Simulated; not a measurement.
# What PBE and r²SCAN cost for MgScHg2

The system is a crystal of composition MgScHg2. A relaxation of cell and atoms at the r²SCAN level (4 atoms, 12×12×12 k mesh) needed 1.8 min, on 1 thread of an Arm Neoverse V1. Every run below took under five minutes.

Starting cell: 4 atoms, space group Fm-3m, edges of 4.883 Å, angles of 60°, 20.58 Å³ per atom. Relaxations of cell and atoms, run with an electronic-structure code. Settings: a 12×12×12 k mesh; no spin polarisation.

| Method | Basis | Relaxed volume (Å³/atom) | Gap (eV) | Wall time | Hardware |
| --- | --- | --- | --- | --- | --- |
| PBE | PAW, 420 eV | 21.14 | none | 44 s | 1 thread, Arm Neoverse V2 |
| r²SCAN | PAW, 500 eV | 20.53 | none | 1.8 min | 1 thread, Arm Neoverse V1 |

No ratio is drawn from the two times, since the runs differ in hardware and settings.

The r²SCAN run was launched with `dft run input.yaml --threads 1 --pin off --max-ram 2560MiB --backend cpu --events-out ev --progress --plain --runs-dir out`.

Each time is the wall time of a single run on a shared host, where other jobs can slow it. The program was a development build of December 2026, and later builds may differ in speed. The results hold for the settings shown, and need not be converged.
